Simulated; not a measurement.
# Timings for CH5GeNO2: LDA, CCSD(T) and more

CH5GeNO2 (SMILES [NH2][Ge]1([OH])[CH2][O]1) has 10 atoms, and is taken here as neutral and with spin multiplicity 1. A run at the CCSD(T)/def2-TZVPP level (242 basis functions) needed 74 s, on 4 threads of an AMD EPYC 9R45 (Zen 5).

Neighbour distances include: Ge–O 1.76 to 1.81 Å, Ge–N 1.80 Å, Ge–C 1.88 Å, C–O 1.47 Å. Single points, run with an electronic-structure code. Each one ran with 4 threads of an AMD EPYC 9R45 (Zen 5).

| Method | Basis | Energy (hartree) | Correlation energy (hartree) | HOMO–LUMO gap (eV) | Dipole (D) | Wall time | Notes |
| --- | --- | --- | --- | --- | --- | --- | --- |
| LDA | def2-TZVPP (242 functions) | −2318.38384 | – | 4.10 | – | 0.65 s |  |
| revPBE-D4 | def2-TZVPP (242 functions) | −2323.21277 | – | 4.17 | – | 0.90 s |  |
| B97M-V | def2-TZVPP (242 functions) | −2322.98484 | – | 4.68 | – | 3.3 s |  |
| r²SCAN-D4 | def2-TZVPP (242 functions) | −2323.29710 | – | 4.72 | 2.44 | 1.9 s | also forces |
| CAM-B3LYP-D4 | def2-TZVPP (242 functions) | −2323.46127 | – | 8.68 | – | 1.6 s |  |
| HSE06-D4 | def2-TZVPP (242 functions) | −2322.89054 | – | 5.61 | – | 1.4 s |  |
| PBE0-D4 | def2-TZVPP (242 functions) | −2322.90174 | – | 6.39 | – | 1.4 s |  |
| B2PLYP | def2-TZVPP (242 functions) | −2322.88863 | – | – | – | 2.5 s | 13 frozen orbitals |
| MP2 | def2-QZVPP (467 functions) | −2321.91791 | −1.44090 | – | – | 9.5 s | 13 frozen orbitals |
| RPA@PBE | def2-TZVPP (242 functions) | −2322.05311 | −1.70729 | – | – | 2.7 s | 13 frozen orbitals |
| CCSD(T) | def2-TZVPP (242 functions) | −2321.59110 | −1.16829 | – | – | 74 s | 13 frozen orbitals |

At the same numerical settings on the same kind of machine, B2PLYP/def2-TZVPP took about 0.75 times as long as B97M-V/def2-TZVPP, RPA@PBE/def2-TZVPP about 0.82 times and CCSD(T)/def2-TZVPP about 23 times. A ratio under one can come from fewer iterations or a quieter host. No ratio to B97M-V/def2-TZVPP is drawn for MP2/def2-QZVPP, since the runs differ in settings.

Each time is the wall time of a single run on a shared host, where other jobs can slow it. The times of the program are those of a development build of December 2026. Unless noted, its times include a search for a lower state from other starts. Results belong to these settings; their convergence is not shown here.
